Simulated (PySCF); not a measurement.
# Timings for C6H6B2: BHandHLYP and PBE0

C6H6B2 (SMILES C#CB1C=CBC=C1) has 14 atoms, and is taken here as neutral and with spin multiplicity 1. A TDDFT calculation at the PBE0/def2-SVPD level (208 basis functions) took 44 s in PySCF, on 1 thread of an Arm Neoverse N1. Every run below took under a minute.

Neighbour distances: C–C 1.21 to 1.35 Å, B–C 1.50 to 1.56 Å, C–H 1.05 to 1.09 Å, B–H 1.17 Å. TDDFT calculations with polarisability, computed with PySCF 2.14.0 (with in-house routines). Settings: density fitting. Each one ran with 1 thread of an Arm Neoverse N1.

| Method | Basis | Lowest singlet excitation (eV) | HOMO–LUMO gap (eV) | Wall time | Notes |
| --- | --- | --- | --- | --- | --- |
| BHandHLYP | 6-31G* (124 functions) | 3.28 | 6.01 | 17 s | 1 singlet and 2 triplets; Tamm–Dancoff |
| PBE0 | def2-SVPD (208 functions) | 2.74 | 4.05 | 44 s | 6 singlets and 2 triplets |

No ratio is drawn from the two times, since the runs differ in settings.

Each time is the wall time of a single run on a shared host, where other jobs can slow it. The results hold for the settings shown, and need not be converged.
